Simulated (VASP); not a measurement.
How long does r²SCAN take for B6N?

The system is a periodic cell of composition B6N. A run at the r²SCAN level (7 atoms, 10×8×8 k mesh) finished in 24 min in VASP, with 1 MPI rank on an AMD EPYC (Zen 5).

Cell: 7 atoms, space group P-1, edges of 3.263, 4.405 and 5.015 Å, angles of 104.4°, 101.1° and 98.2°, 9.59 Å³ per atom. Single points with forces and stress, computed with VASP 6.6.1. Settings: a 10×8×8 k mesh; no spin polarisation.

Method  Basis               Gap (eV)  Pressure (GPa)  Largest force (eV/Å)  Wall time  Hardware                                                 Notes
PBE     PAW (B, N), 520 eV  none      −0.1            0.007                 4.5 min    1 MPI rank, Intel Xeon Platinum 8488C (Sapphire Rapids)
r²SCAN  PAW (B, N), 660 eV  none      −1.8            0.311                 24 min     1 MPI rank, AMD EPYC (Zen 5)                             also fields on a grid

No cost ratio is given, since the runs differ in hardware and settings. The time of r²SCAN includes a first step with PBE, which took 5.8 min.

Each step of the r²SCAN run was launched with:
    mpirun -np 1 vasp_std > vasp.out

Each time is the wall time of a single run on a shared host, where other jobs can slow it. The results hold for the settings shown, and need not be converged.
